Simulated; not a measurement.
What r²SCAN and PBE0 cost for C4H6O2S2

C4H6O2S2 (SMILES C=C(OC=O)SSC) has 14 atoms, and is taken here as neutral and with spin multiplicity 3, which need not be its ground state. A run at the PBE0/def2-SVPD level (228 basis functions) needed 40 s, on 4 threads of an Arm Neoverse V1. Every run below took under a minute.

Neighbour distances include: S–S 2.08 Å, C–S 1.79 to 1.83 Å, C–O 1.20 to 1.39 Å, C–C 1.34 Å. Single point, computed with an electronic-structure code. Settings: def2-SVPD (228 functions); unrestricted. PBE0 took 40 s on 4 threads of an Arm Neoverse V1. Result: energy −1101.63904 hartree.

Another geometry was used too. Neighbour distances include: S–S 2.03 Å, C–S 1.79 to 1.82 Å, C–O 1.19 to 1.38 Å, C–C 1.32 Å. Single point, computed with an electronic-structure code. Settings: def2-SVP (150 functions); unrestricted; no search from other starts. r²SCAN-D4 took 6.0 s on 4 threads of an Arm Neoverse V1. Result: energy −1102.00827 hartree.

The PBE0/def2-SVPD run was launched with:
    dft run input.yaml --threads 4 --pin off --max-ram 7830MiB --events-out events.jsonl --progress --plain --runs-dir runs

Times are wall-clock times, each measured once on a shared host, where other jobs can slow it. The program was a development build of December 2026, and later builds may differ in speed. Unless noted, its times include a search for a lower state from other starts. Results belong to these settings; their convergence is not shown here.
